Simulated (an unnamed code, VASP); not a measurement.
# How long does r²SCAN take for Sr2ReIrO6?

The system is a crystal of composition Sr2ReIrO6. A relaxation of the atoms at the r²SCAN level (10 atoms, 5×5×5 k mesh) finished in 76 min in VASP, with 1 MPI rank on an Intel Xeon (Emerald Rapids).

Starting cell: 10 atoms, space group I4/m, edges of 5.626, 5.626 and 5.654 Å, angles of 60.2°, 60.2° and 90°, 12.72 Å³ per atom. Relaxation of the atoms, run with VASP 6.6.1. Settings: plane waves to 520 eV with PAW (Ir, O, Re, Sr_sv); a 5×5×5 k mesh; no spin polarisation. r²SCAN took 76 min with 1 MPI rank on an Intel Xeon (Emerald Rapids). Result: no gap.

The time of r²SCAN includes a first step with PBE, which took 2.7 min.

Starting cell: 10 atoms, space group I4/m, edges of 5.667, 5.667 and 5.694 Å, angles of 60.2°, 60.2° and 90°, 12.99 Å³ per atom. Relaxation of the atoms, run with the unnamed code. Further output: DOS, populations and fields on a grid. Settings: plane waves to 420 eV with PAW; a 5×5×5 k mesh; no spin polarisation; started from an earlier run. PBE result: no gap.

Each step of the r²SCAN run was launched with `mpirun -np 1 vasp_std > vasp.out`.

Times are wall-clock times, each measured once on a host shared with other jobs, which makes it rough. Results belong to these settings; their convergence is not shown here.
